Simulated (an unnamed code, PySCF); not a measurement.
# The cost of calculations on C4H7Al

C4H7Al (SMILES [AlH2][CH]1C=CC1) has 12 atoms, and is taken here as neutral and with spin multiplicity 1. An NMR calculation at the PBE0/pcSseg-1 level (127 basis functions) finished in PySCF.

Neighbour distances: Al–C 2.00 Å, C–C 1.33 to 1.57 Å, Al–H 1.55 Å, C–H 1.08 to 1.10 Å. Single points, run with the unnamed code. Each one ran with 2 threads of an Arm Neoverse V2.
- r²SCAN-D4 (def2-SVP, 109 functions; no search from other starts): 1.9 s; energy −398.65889 hartree
- HF (STO-3G, 36 functions): 0.14 s; energy −392.62207 hartree

No cost ratio is given, since the runs differ in settings.

Neighbour distances: Al–C 2.00 Å, C–C 1.33 to 1.57 Å, Al–H 1.55 Å, C–H 1.08 to 1.10 Å. NMR calculation with field gradients, computed with PySCF 2.14.0 (with in-house routines). Settings: pcSseg-1 (127 functions); density fitting; PBE0. Result: mean C shielding 95.1 ppm, mean H shielding 27.16 ppm, HOMO–LUMO gap 5.41 eV.

The r²SCAN-D4/def2-SVP run was launched with `dft run input.yaml --threads 2 --pin off --max-ram 4350MiB --events-out events.jsonl --progress --plain --runs-dir runs`.

Each time is the wall time of a single run on a shared host, where other jobs can slow it. The unnamed code was a development build of December 2026, and later builds may differ in speed. Unless noted, its times include a search for a lower state from other starts. The results hold for the settings shown, and need not be converged.
